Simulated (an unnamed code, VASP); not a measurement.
In14Ga10N24: results and run times by method

The system is an interface cell of composition In14Ga10N24. A run at the HSE06 level (48 atoms, 3×4×1 k mesh) needed 68 s in the unnamed code, on one NVIDIA H100 GPU and 4 threads of an AMD EPYC 7R13 (Zen 3).

Cell: 48 atoms, edges of 5.763, 3.537 and 34.349 Å, angles of 90°. Single points with forces, populations and analysis of states, computed with the unnamed code. Settings: a 3×4×1 k mesh; no spin polarisation. Each one ran with one NVIDIA H100 GPU and 4 threads of an AMD EPYC 7R13 (Zen 3).

Method  Basis        Gap (eV)  Largest force (eV/Å)  Wall time  Notes
r²SCAN  PAW, 500 eV  0.20      0.086                 6.2 s      also fields on a grid
HSE06   PAW, 420 eV  0.84      0.095                 68 s

No cost ratio is given, since the runs differ in settings.

The cell is the same as above. Single points with forces and stress, run with VASP 6.6.1. Settings: no spin polarisation. Each one ran with 1 MPI rank on an Intel Xeon (Emerald Rapids).

Method  Basis                        k mesh  Gap (eV)  Largest force (eV/Å)
PBEsol  PAW (Ga_d, In_d, N), 520 eV  4×6×1   0.08      0.038
r²SCAN  PAW (Ga_d, In_d, N), 580 eV  3×4×1   0.21      0.044

The HSE06 run was launched with:
    dft run in.yaml --threads 4 --pin off --max-ram 38950MiB --runs-dir r --events-out ev --progress --plain --backend cuda --devices 0, --max-vram 37GiB

Each time is the wall time of a single run on a host shared with other jobs, which makes it rough. Other jobs may have used the GPU too. The unnamed code was a development build of December 2026, and later builds may differ in speed. Gaps lie between the cell's highest filled and lowest empty level on the k mesh. Results belong to these settings; their convergence is not shown here.
